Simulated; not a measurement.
# Timings for CH6ClF3Si3: r²SCAN, CCSD(T) and more

CH6ClF3Si3 (SMILES FC(F)(F)[Si]([SiH3])([SiH3])Cl) has 14 atoms, and is taken here as neutral and with spin multiplicity 1. A run at the CCSD(T)/def2-SVP level (158 basis functions) took 3.5 min, on 2 threads of an AMD EPYC (Zen 3). Every run below took under five minutes.

Neighbour distances include: Si–Cl 2.09 Å, Si–Si 2.35 Å, Si–C 1.95 Å, C–F 1.35 to 1.37 Å. Single points, computed with an electronic-structure code. Hardware for each run: 2 threads of an AMD EPYC (Zen 3).

| Method | Basis | Energy (hartree) | Correlation energy (hartree) | Wall time | Notes |
| --- | --- | --- | --- | --- | --- |
| MP2 | def2-TZVPP (376 functions) | −1667.67350 | −1.45812 | 63 s | 24 frozen orbitals |
| CCSD(T) | def2-SVP (158 functions) | −1666.53815 | −1.21154 | 3.5 min | 24 frozen orbitals |

No ratio is drawn from the two times, since the runs differ in settings.

Another geometry was used too. Neighbour distances include: Si–Cl 2.04 Å, Si–Si 2.34 to 2.35 Å, Si–C 1.97 Å, C–F 1.35 to 1.36 Å. Single point, computed with an electronic-structure code. Settings: def2-SVP (158 functions); no search from other starts. r²SCAN-D4 took 9.6 s on 2 threads of an AMD EPYC (Zen 3). Result: energy −1669.03334 hartree, HOMO–LUMO gap 5.65 eV.

The CCSD(T)/def2-SVP run was launched with `dft run input.yaml --threads 2 --pin off --max-ram 5220MiB --events-out events.jsonl --progress --plain --runs-dir runs`.

Each time is the wall time of a single run on a host shared with other jobs, which makes it rough. The times of the program are those of a development build of December 2026. Unless noted, its times include a search for a lower state from other starts. The results hold for the settings shown, and need not be converged.
